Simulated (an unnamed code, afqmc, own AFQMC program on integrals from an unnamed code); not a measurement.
# GeSiH2: results and run times by method

GeSiH2 has 4 atoms, and is taken here with a charge of +1 and with spin multiplicity 2. A run at the CCSD(T)/def2-QZVPP level (219 basis functions) needed 42 s in the unnamed code, on one NVIDIA H100 GPU and 1 thread of an AMD EPYC 7R13 (Zen 3).

Neighbour distances: Ge–Si 2.34 Å, Ge–H 1.58 Å, Si–H 1.51 Å. Single points, computed with the unnamed code. Settings: unrestricted.

| Method | Basis | Energy (hartree) | Correlation energy (hartree) | Wall time | Hardware | Notes |
| --- | --- | --- | --- | --- | --- | --- |
| LDA | cc-pVTZ (105 functions) | −2363.01279 | – | 11 s | 1 × NVIDIA H100 + 2 threads, AMD EPYC 7R13 (Zen 3) |  |
| PBE | cc-pVTZ (105 functions) | −2366.88969 | – | 9.5 s | 1 × NVIDIA H100 + 2 threads, AMD EPYC 7R13 (Zen 3) |  |
| r²SCAN | cc-pVTZ (105 functions) | −2367.30867 | – | 13 s | 1 × NVIDIA H100 + 2 threads, AMD EPYC 7R13 (Zen 3) | also forces |
| HF | cc-pVTZ (105 functions) | −2365.15514 | – | 21 s | 1 thread, AMD EPYC 7R13 (Zen 3) |  |
| B3LYP | cc-pVTZ (105 functions) | −2367.41964 | – | 16 s | 1 × NVIDIA H100 + 2 threads, AMD EPYC 7R13 (Zen 3) |  |
| PBE0 | cc-pVTZ (105 functions) | −2366.96107 | – | 16 s | 1 × NVIDIA H100 + 2 threads, AMD EPYC 7R13 (Zen 3) | also forces |
| ωB97M-V | cc-pVTZ (105 functions) | −2367.20336 | – | 25 s | 1 × NVIDIA H100 + 2 threads, AMD EPYC 7R13 (Zen 3) | also forces |
| B2PLYP | cc-pVTZ (105 functions) | −2366.81150 | – | 17 s | 1 × NVIDIA H100 + 2 threads, AMD EPYC 7R13 (Zen 3) | 19 frozen orbitals |
| RPA@PBE | cc-pVTZ (105 functions) | −2365.48623 | −0.38620 | 14 s | 1 × NVIDIA H100 + 2 threads, AMD EPYC 7R13 (Zen 3) | 19 frozen orbitals |
| CCSD(T) | def2-TZVPP (118 functions) | −2365.32113 | −0.20966 | 13 s | 1 × NVIDIA H100 + 1 thread, AMD EPYC 7R13 (Zen 3) | 19 frozen orbitals |
| CCSD(T) | def2-QZVPP (219 functions) | −2365.38089 | −0.21875 | 42 s | 1 × NVIDIA H100 + 1 thread, AMD EPYC 7R13 (Zen 3) | 19 frozen orbitals |

No ratio to PBE/cc-pVTZ is drawn for the higher levels, because of different hardware or settings or searches for a lower state. ⟨S²⟩ of the unrestricted determinant reaches 1.47, against 0.75 for a pure spin state. The T1 diagnostic reaches 0.089, so coupled cluster is less dependable here than usual.

The geometry is the same as above. Single point, run with afqmc (an in-house AFQMC program). Settings: cc-pVDZ (55 functions); unrestricted; 9 correlated electrons; integrals made beforehand. AFQMC/CISD (phaseless, with the CISD trial state; statistical error 0.86 millihartree) result: energy −2365.25328 hartree.

The CCSD(T)/def2-QZVPP run was launched with `dft run in.yaml --threads 1 --pin off --events-out ev --progress --plain --max-ram 16896MiB --backend cuda --devices 0, --max-vram 18GiB`.

Times are wall-clock times, each measured once on a shared host, where other jobs can slow it. Other jobs may have used the GPU too. The unnamed code was a development build of December 2026, and later builds may differ in speed. Unless noted, its times include a search for a lower state from other starts. Results belong to these settings; their convergence is not shown here.
